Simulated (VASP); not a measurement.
# What PBE and PBE0 cost for USnTe

The system is a crystal of composition USnTe. A run at the PBE0 level (6 atoms, 3×3×1 k mesh) took 26 min in VASP, with 1 MPI rank on an Intel Xeon Platinum 8488C (Sapphire Rapids).

Cell: 6 atoms, space group P4/nmm, edges of 4.260, 4.260 and 9.131 Å, angles of 90°, 27.61 Å³ per atom. Single points with forces and stress, computed with VASP 6.6.1. Settings: plane waves to 500 eV with PAW (Sn_d, Te, U); a 5×5×2 k mesh; no spin polarisation.

| Method | Gap (eV) | Pressure (GPa) | Largest force (eV/Å) | Wall time | Hardware |
| --- | --- | --- | --- | --- | --- |
| PBE | none | −2.1 | 0.473 | 2.5 min | 1 MPI rank, Intel Xeon Platinum 8259CL (Cascade Lake) |
| PBEsol | none | −5.8 | 0.497 | 67 s | 1 MPI rank, Intel Xeon Platinum 8488C (Sapphire Rapids) |

No ratio is drawn from the two times, since the runs differ in hardware.

Another cell: 6 atoms, space group P4/nmm, edges of 4.320, 4.320 and 9.261 Å, angles of 90°, 28.81 Å³ per atom. Single point with forces and stress, computed with VASP 6.6.1. Settings: plane waves to 400 eV with PAW (Sn_d, Te, U); a 3×3×1 k mesh; no spin polarisation. PBE0 took 26 min with 1 MPI rank on an Intel Xeon Platinum 8488C (Sapphire Rapids). Result: gap 1.12 eV, pressure −4.9 GPa, largest force 1.009 eV/Å.

The forces show that the atoms are well away from equilibrium. The time of PBE0 includes a first step with PBE, which took 22 s.

Each step of the PBE0 run was launched with `mpirun -np 1 vasp_std > vasp.out`.

Each time is the wall time of a single run on a host shared with other jobs, which makes it rough. Gaps are read on the k mesh, which can miss the band edges. The results hold for the settings shown, and need not be converged.
